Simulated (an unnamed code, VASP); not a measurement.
# Ni6Al6: results and run times by method

The system is a slab of composition Ni6Al6. A relaxation of the atoms at the r²SCAN level (12 atoms, 10×8×1 k mesh) finished in 2.7 min in the unnamed code, on 4 threads of an Intel Xeon 6975P-C (Granite Rapids).

Starting cell: 12 atoms, edges of 4.050, 4.960 and 19.845 Å, angles of 90°. Relaxation of the atoms, computed with the unnamed code. Further output: fields on a grid. Settings: plane waves to 500 eV with PAW (an earlier set); a 10×8×1 k mesh; no spin polarisation. r²SCAN took 2.7 min on 4 threads of an Intel Xeon 6975P-C (Granite Rapids). Result: no gap.

Another structure of this composition, at the start: 12 atoms, edges of 2.833, 4.006 and 25.015 Å, angles of 90°. Relaxation of the atoms, run with VASP 6.6.1. Settings: plane waves to 520 eV with PAW (Al, Ni); a 12×9×1 k mesh; no spin polarisation; LDA. Result: no gap.

The r²SCAN run was launched with `dft run input.yaml --threads 4 --pin off --max-ram 10240MiB --backend cpu --events-out ev --progress --plain --runs-dir out`.

Times are wall-clock times, each measured once on a host shared with other jobs, which makes it rough. The unnamed code was a development build of December 2026, and later builds may differ in speed. The results hold for the settings shown, and need not be converged.
